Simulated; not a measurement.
# MnCo3: results and run times by method

The system is a crystal of composition MnCo3. A run at the r²SCAN level (4 atoms, 12×12×12 k mesh) took 81 s, on 1 thread of an Arm Neoverse V2.

Cell: 4 atoms, space group Pm-3m, edges of 3.545 Å, angles of 90°, 11.13 Å³ per atom. Single points, computed with an electronic-structure code. Settings: spin-polarised.
- LDA (plane waves to 420 eV with PAW; 7×7×7 mesh; also bands on a path, fields on a grid and analysis of states): 3.5 min on 2 threads of an Intel Xeon at 2.5 GHz (Skylake/Cascade Lake); no gap, net moment 0.31 μB
- PBE (plane waves to 420 eV with PAW; 12×12×12 mesh; also forces, stress, populations and analysis of states): 2.9 min on 1 thread of an Arm Neoverse V2; no gap, pressure −4.3 GPa, net moment 0.10 μB
- r²SCAN (plane waves to 500 eV with PAW; 12×12×12 mesh; also forces, stress and populations): 81 s on 1 thread of an Arm Neoverse V2; no gap, pressure 8.5 GPa, net moment 8.71 μB

No ratio to PBE is drawn for r²SCAN, since the runs differ in settings.

Starting cell: 4 atoms, space group Pm-3m, edges of 3.492 Å, angles of 90°, 10.65 Å³ per atom. Relaxation of cell and atoms, run with an electronic-structure code. Further output: populations. Settings: plane waves to 500 eV with PAW; a 6×6×6 k mesh; spin-polarised. r²SCAN took 1.7 min on 1 thread of an Arm Neoverse V2. Result: relaxed volume 11.73 Å³/atom, no gap, net moment 8.99 μB.

The r²SCAN (single point) run was launched with `dft run input.yaml --threads 1 --pin off --max-ram 2560MiB --backend cpu --events-out ev --progress --plain --runs-dir out`.

Each time is the wall time of a single run on a shared host, where other jobs can slow it. The program was a development build of December 2026, and later builds may differ in speed. With spin, its times can include a search for a lower state. Some runs may not have reached the lowest state. The results hold for the settings shown, and need not be converged.
